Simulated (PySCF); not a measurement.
# C7H5: results and run times by method

C7H5 (SMILES [c]1ccc2c(c1)C2) has 12 atoms, and is taken here as neutral and with spin multiplicity 2. A run at the M06-2X/def2-TZVP level (247 basis functions) needed 1.8 min in PySCF, on 1 thread of an Arm Neoverse N1. Every run below took under five minutes.

Neighbour distances: C–C 1.35 to 1.50 Å, C–H 1.09 to 1.10 Å. Single points, run with PySCF 2.14.0 (with in-house routines). Settings: unrestricted; density fitting. Each run used 1 thread of an Arm Neoverse N1.

| Method | Basis | Energy (hartree) | Dipole (D) | Wall time |
| --- | --- | --- | --- | --- |
| BHandHLYP | 6-31G (73 functions) | −269.31464 | 0.71 | 4.9 s |
| M06-2X | def2-TZVP (247 functions) | −269.55074 | 0.75 | 1.8 min |

No cost ratio is given, since the runs differ in settings.

Each time is the wall time of a single run on a host shared with other jobs, which makes it rough. The results hold for the settings shown, and need not be converged.
